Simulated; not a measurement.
# Timings for C5H10ClF: r²SCAN, CCSD(T) and more

C5H10ClF (SMILES CCC(Cl)C(C)F) has 17 atoms, and is taken here as neutral and with spin multiplicity 1. A run at the CCSD(T)/def2-SVP level (152 basis functions) took 36 s, on 4 threads of an Arm Neoverse V2. Every run below took under a minute.

Neighbour distances: C–Cl 1.82 Å, C–F 1.40 Å, C–C 1.51 to 1.53 Å, C–H 1.10 Å. Single points, computed with an electronic-structure code. Hardware for each run: 4 threads of an Arm Neoverse V2.
- MP2 (def2-TZVPP, 368 functions; 11 frozen orbitals): 9.3 s; energy −755.54786 hartree, correlation energy −1.31071 hartree
- CCSD(T) (def2-SVP, 152 functions; 11 frozen orbitals): 36 s; energy −754.88399 hartree, correlation energy −1.14148 hartree

No ratio is drawn from the two times, since the runs differ in settings.

Another geometry was used too. Neighbour distances: C–Cl 1.79 Å, C–F 1.39 Å, C–C 1.52 to 1.53 Å, C–H 1.09 to 1.10 Å. Single point, run with an electronic-structure code. Settings: def2-SVP (152 functions); no search from other starts. r²SCAN-D4 took 1.8 s on 4 threads of an Arm Neoverse V2. Result: energy −756.04640 hartree.

The CCSD(T)/def2-SVP run was launched with `dft run input.yaml --threads 4 --pin off --max-ram 7830MiB --events-out events.jsonl --progress --plain --runs-dir runs`.

Each time is the wall time of a single run on a shared host, where other jobs can slow it. The program was a development build of December 2026, and later builds may differ in speed. Unless noted, its times include a search for a lower state from other starts. The results hold for the settings shown, and need not be converged.
